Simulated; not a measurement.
# How long does r²SCAN take for Co3N?

The system is a crystal of composition Co3N. A relaxation of cell and atoms at the r²SCAN level (4 atoms, 6×6×6 k mesh) finished in 29 s, on 1 thread of a virtual AMD Turin (Zen 5).

Starting cell: 4 atoms, space group Fm-3m, edges of 3.866 Å, angles of 60°, 10.21 Å³ per atom. Relaxations of cell and atoms, computed with an electronic-structure code. Further output: populations. Settings: spin-polarised.

| Method | Basis | k mesh | Relaxed volume (Å³/atom) | Gap (eV) | Net moment (μB) | Wall time | Hardware |
| --- | --- | --- | --- | --- | --- | --- | --- |
| PBE | PAW, 420 eV | 14×14×14 | 10.00 | none | 5.27 | 2.2 min | 1 thread, Arm Neoverse V2 |
| r²SCAN | PAW, 500 eV | 6×6×6 | 9.98 | none | 6.47 | 29 s | 1 thread, virtual AMD Turin (Zen 5) |

No ratio is drawn from the two times, since the runs differ in hardware and settings.

The r²SCAN run was launched with `dft run input.yaml --threads 1 --pin off --max-ram 3072MiB --backend cpu --events-out ev --progress --plain --runs-dir out`.

Times are wall-clock times, each measured once on a shared host, where other jobs can slow it. The times of the program are those of a development build of December 2026. With spin, its times can include a search for a lower state. Some runs may not have reached the lowest state. The results hold for the settings shown, and need not be converged.
